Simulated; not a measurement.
# What r²SCANh and PBE-QIDH cost for C3H10O4Ti

C3H10O4Ti (SMILES C[O][Ti]([OH])([O]C)[O]C) has 18 atoms, and is taken here as neutral and with spin multiplicity 3, which need not be its ground state. A run at the PBE-QIDH/x2c-TZVPPall level (421 basis functions) finished in 33 s, on one NVIDIA H100 GPU and 5 threads of an AMD EPYC 7R13 (Zen 3). Every run below took under a minute.

Neighbour distances: Ti–O 1.79 to 1.81 Å, C–O 1.39 Å, O–H 0.96 Å, C–H 1.10 Å. Single point with forces, run with an electronic-structure code. Settings: aug-pcseg-2 (633 functions); unrestricted; no search from other starts. r²SCANh took 37 s on one NVIDIA H100 GPU and 5 threads of an AMD EPYC 7R13 (Zen 3). Result: energy −1270.61875 hartree, dipole 2.75 D.

Another geometry was used too. Neighbour distances include: Ti–O 1.71 to 1.86 Å, Ti–C 2.92 Å, C–O 1.26 to 1.54 Å, O–H 0.98 Å. No bond of normal length joins C3H9O4Ti and H, which come within 1.43 Å. The geometry need not be a minimum. Single point, computed with an electronic-structure code. Settings: x2c-TZVPPall (421 functions); unrestricted; density fitting. PBE-QIDH (12 frozen orbitals) took 33 s on one NVIDIA H100 GPU and 5 threads of an AMD EPYC 7R13 (Zen 3). Result: energy −1274.48185 hartree.

The PBE-QIDH/x2c-TZVPPall run was launched with `dft run in.yaml --threads 5 --pin off --events-out ev --progress --plain --max-ram 66560MiB --backend cuda --devices 0, --max-vram 37GiB`.

Times are wall-clock times, each measured once on a host shared with other jobs, which makes it rough. Other jobs may have used the GPU too. The times of the program are those of a development build of December 2026. Unless noted, its times include a search for a lower state from other starts. The results hold for the settings shown, and need not be converged.
